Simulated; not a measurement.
# CH2NaO2: results and run times by method

CH2NaO2 has 6 atoms, and is taken here with a charge of +1 and with spin multiplicity 3, which need not be its ground state. A run at the MP2/def2-QZVPP level (285 basis functions) took 31 s, on 4 threads of an Intel Xeon at 2.5 GHz (Skylake/Cascade Lake).

Neighbour distances: Na–O 2.24 Å, C–O 1.34 to 1.37 Å, O–H 0.97 Å, C–H 1.09 Å. Single points, computed with an electronic-structure code. Settings: unrestricted. Each run used 4 threads of an Intel Xeon at 2.5 GHz (Skylake/Cascade Lake).

| Method | Basis | Energy (hartree) | Correlation energy (hartree) | Wall time | Notes |
| --- | --- | --- | --- | --- | --- |
| LDA | def2-TZVPP | −349.51728 | – | 2.1 s |  |
| PBE-D4 | def2-TZVPP | −351.48859 | – | 4.3 s |  |
| r²SCAN-D4 | def2-TZVPP | −351.68793 | – | 7.4 s |  |
| B3LYP-D4 | def2-TZVPP | −351.82096 | – | 5.9 s |  |
| PBE0-D4 | def2-SVP (67 functions) | −351.21849 | – | 2.3 s |  |
| ωB97M-V | def2-TZVPP | −351.72368 | – | 25 s |  |
| B2PLYP | def2-TZVPP | −351.60030 | – | 9.2 s | 4 frozen orbitals |
| MP2 | def2-QZVPP (285 functions) | −351.23729 | −0.79353 | 31 s | 4 frozen orbitals |
| CCSD(T) | def2-TZVPP | −351.20757 | −0.77908 | 2.0 min | 4 frozen orbitals |

No ratio to PBE-D4/def2-TZVPP is drawn for the higher levels, because of different settings or searches for a lower state.

The MP2/def2-QZVPP run was launched with `dft run input.yaml --threads 4 --pin off --max-ram 10240MiB --backend cpu --events-out ev --progress --plain --runs-dir out`.

Each time is the wall time of a single run on a host shared with other jobs, which makes it rough. The times of the program are those of a development build of December 2026. Unless noted, its times include a search for a lower state from other starts. The results hold for the settings shown, and need not be converged.
